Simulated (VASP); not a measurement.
# C53 at 2 levels of theory: results, times and hardware

The system is a supercell of composition C53 with a charge of +1 per cell. A run at the r²SCAN level (53 atoms, 3×3×3 k mesh) took 4.6 min in VASP, on one NVIDIA H100 GPU and 4 MPI ranks on an AMD EPYC 7R13 (Zen 3). Every run below took under five minutes.

Cell: 53 atoms, edges of 7.566 Å, angles of 60°, 5.78 Å³ per atom. Single points with forces, stress and populations, run with VASP 6.6.1. Settings: a 3×3×3 k mesh; spin-polarised.

| Method | Basis | Gap (eV) | Largest force (eV/Å) | Net moment (μB) | Wall time | Hardware | Notes |
| --- | --- | --- | --- | --- | --- | --- | --- |
| PBE | PAW (C), 520 eV | none | 0.034 | 0.11 | 3.3 min | 1 × NVIDIA H100 + 1 MPI rank, AMD EPYC 7R13 (Zen 3) |  |
| r²SCAN | PAW (C), 580 eV | none | 0.042 | 0.11 | 4.6 min | 1 × NVIDIA H100 + 4 MPI ranks, AMD EPYC 7R13 (Zen 3) | also field gradients |

No cost ratio is given, since the runs differ in hardware and settings. The time of r²SCAN includes a first step with PBE, which took 2.1 min.

Each step of the r²SCAN run was launched with `mpirun -np 4 vasp_std > vasp.out`.

Times are wall-clock times, each measured once on a host shared with other jobs, which makes it rough. Other jobs may have used the GPU too. The results hold for the settings shown, and need not be converged.
